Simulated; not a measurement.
# How long does r²SCAN take for B2PF?

B2PF (SMILES [B+]=[B-]=PF) has 4 atoms, and is taken here as neutral and with spin multiplicity 1. A run at the r²SCAN-D4/def2-SVP level (60 basis functions) needed 2.9 s, on 1 thread of an Intel Xeon at 2.5 GHz (Skylake/Cascade Lake). Every run below took under ten seconds.

Neighbour distances: P–F 1.68 Å, B–P 1.77 Å, B–B 1.42 Å. Single points, run with an electronic-structure code. Each one ran with 1 thread of an Intel Xeon at 2.5 GHz (Skylake/Cascade Lake).
- r²SCAN-D4 (def2-SVP, 60 functions; no search from other starts): 2.9 s; energy −490.31356 hartree
- HF (STO-3G, 24 functions): 0.45 s; energy −483.35088 hartree

No cost ratio is given, since the runs differ in settings.

The r²SCAN-D4/def2-SVP run was launched with `dft run input.yaml --threads 1 --pin off --max-ram 2610MiB --events-out events.jsonl --progress --plain --runs-dir runs`.

Times are wall-clock times, each measured once on a shared host, where other jobs can slow it. The times of the program are those of a development build of December 2026. Unless noted, its times include a search for a lower state from other starts. The results hold for the settings shown, and need not be converged.
